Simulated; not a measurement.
# Timings for C4H8O2Si: r²SCAN, CCSD(T) and more

C4H8O2Si (SMILES O=CC1CC([SiH3])O1) has 15 atoms, and is taken here as neutral and with spin multiplicity 1. A run at the CCSD(T)/def2-SVP level (142 basis functions) took 17 s, on 2 threads of an Intel Xeon 6975P-C (Granite Rapids).

Neighbour distances include: Si–C 1.90 Å, C–O 1.20 to 1.44 Å, C–C 1.51 to 1.54 Å, Si–H 1.49 to 1.50 Å. Single points, run with an electronic-structure code. Hardware for each run: 2 threads of an Intel Xeon 6975P-C (Granite Rapids).
- MP2 (def2-TZVPP, 340 functions; 11 frozen orbitals): 9.9 s; energy −596.09291 hartree, correlation energy −1.23771 hartree
- CCSD(T) (def2-SVP, 142 functions; 11 frozen orbitals): 17 s; energy −595.49210 hartree, correlation energy −1.09468 hartree

No cost ratio is given, since the runs differ in settings.

Another geometry was used too. Neighbour distances include: Si–C 1.91 Å, C–O 1.20 to 1.45 Å, C–C 1.50 to 1.54 Å, Si–H 1.46 Å. Single point, run with an electronic-structure code. Settings: def2-SVP (142 functions); no search from other starts. r²SCAN-D4 took 1.6 s on 2 threads of an Intel Xeon 6975P-C (Granite Rapids). Result: energy −596.59021 hartree, HOMO–LUMO gap 3.90 eV.

The CCSD(T)/def2-SVP run was launched with `dft run input.yaml --threads 2 --pin off --max-ram 5220MiB --events-out events.jsonl --progress --plain --runs-dir runs`.

Each time is the wall time of a single run on a shared host, where other jobs can slow it. The times of the program are those of a development build of December 2026. Unless noted, its times include a search for a lower state from other starts. The results hold for the settings shown, and need not be converged.
